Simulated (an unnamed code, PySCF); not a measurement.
# What PBE and CCSD(T) cost for C4H6F2

C4H6F2 (SMILES FCC1(F)CC1) has 12 atoms, and is taken here as neutral and with spin multiplicity 1. A run at the CCSD(T)/def2-TZVPP level (270 basis functions) finished in 3.7 min in the unnamed code, on 4 threads of an Arm Neoverse V2.

Neighbour distances: C–F 1.37 to 1.38 Å, C–C 1.48 to 1.51 Å, C–H 1.08 to 1.09 Å. Single points, run with the unnamed code. Each one ran with 4 threads of an Arm Neoverse V2.

| Method | Basis | Energy (hartree) | Correlation energy (hartree) | HOMO–LUMO gap (eV) | Dipole (D) | Wall time | Notes |
| --- | --- | --- | --- | --- | --- | --- | --- |
| PBE-D4 | def2-TZVPP (270 functions) | −355.43589 | – | 7.10 | 0.28 | 2.3 s | also forces |
| r²SCAN-D4 | def2-TZVPP (270 functions) | −355.65264 | – | 7.84 | 0.30 | 4.0 s | also forces |
| B3LYP-D4 | def2-TZVPP (270 functions) | −355.84433 | – | 9.11 | 0.29 | 3.8 s | also forces |
| PBE0-D4 | def2-TZVPP (270 functions) | −355.45651 | – | 9.63 | – | 2.4 s |  |
| ωB97X-V | def2-TZVPP (270 functions) | −355.72147 | – | 14.12 | – | 6.5 s |  |
| B2PLYP | def2-TZVPP (270 functions) | −355.57497 | – | – | – | 4.5 s | 6 frozen orbitals |
| MP2 | def2-QZVPP (522 functions) | −355.21218 | −1.25176 | – | – | 21 s | 6 frozen orbitals |
| CCSD(T) | def2-TZVPP (270 functions) | −355.18318 | −1.23824 | – | – | 3.7 min | 6 frozen orbitals |

On like hardware and at like settings, r²SCAN-D4/def2-TZVPP took about 1.7 times as long as PBE-D4/def2-TZVPP, and B3LYP-D4/def2-TZVPP about 1.7 times. No ratio to PBE-D4/def2-TZVPP is drawn for the other higher levels, since the runs differ in settings.

Another geometry was used too. Neighbour distances: C–F 1.36 to 1.37 Å, C–C 1.48 to 1.51 Å, C–H 1.09 to 1.10 Å. NMR calculations, computed with PySCF 2.14.0 (with in-house routines). Settings: pcSseg-2 (300 functions); density fitting. Each one ran with 1 thread of an Arm Neoverse V2.

| Method | Mean C shielding (ppm) | Mean H shielding (ppm) | HOMO–LUMO gap (eV) |
| --- | --- | --- | --- |
| PBE | 132.4 | 29.01 | 6.84 |
| B3LYP | 133.5 | 29.23 | 8.52 |

The CCSD(T)/def2-TZVPP run was launched with `dft run in.yaml --threads 4 --pin off --events-out ev --progress --plain --max-ram 10444MiB`.

Each time is the wall time of a single run on a host shared with other jobs, which makes it rough. The unnamed code was a development build of December 2026, and later builds may differ in speed. Unless noted, its times include a search for a lower state from other starts. Results belong to these settings; their convergence is not shown here.
